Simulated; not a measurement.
# C6H8BN: results and run times by method

C6H8BN (SMILES Bc1ccccc1N) has 16 atoms, and is taken here as neutral and with spin multiplicity 1. A run at the CCSD(T)/def2-SVP level (152 basis functions) finished in 1.8 min, on 2 threads of an Intel Xeon at 2.5 GHz (Skylake/Cascade Lake).

Neighbour distances include: C–N 1.36 Å, C–C 1.39 to 1.45 Å, B–C 1.52 Å, N–H 1.02 Å. Single points, run with an electronic-structure code. Hardware for each run: 2 threads of an Intel Xeon at 2.5 GHz (Skylake/Cascade Lake).

| Method | Basis | Energy (hartree) | Correlation energy (hartree) | Wall time | Notes |
| --- | --- | --- | --- | --- | --- |
| MP2 | def2-TZVPP (360 functions) | −312.35641 | −1.25533 | 50 s | 8 frozen orbitals |
| CCSD(T) | def2-SVP (152 functions) | −311.89474 | −1.13184 | 1.8 min | 8 frozen orbitals |

No cost ratio is given, since the runs differ in settings.

Another geometry was used too. Neighbour distances include: C–N 1.37 Å, C–C 1.38 to 1.42 Å, B–C 1.53 Å, N–H 1.00 to 1.01 Å. Single point, computed with an electronic-structure code. Settings: def2-SVP (152 functions); no search from other starts. r²SCAN-D4 took 6.0 s on 2 threads of an Intel Xeon at 2.5 GHz (Skylake/Cascade Lake). Result: energy −312.63124 hartree, HOMO–LUMO gap 2.89 eV.

The CCSD(T)/def2-SVP run was launched with `dft run input.yaml --threads 2 --pin off --max-ram 5220MiB --events-out events.jsonl --progress --plain --runs-dir runs`.

Times are wall-clock times, each measured once on a host shared with other jobs, which makes it rough. The times of the program are those of a development build of December 2026. Unless noted, its times include a search for a lower state from other starts. Results belong to these settings; their convergence is not shown here.
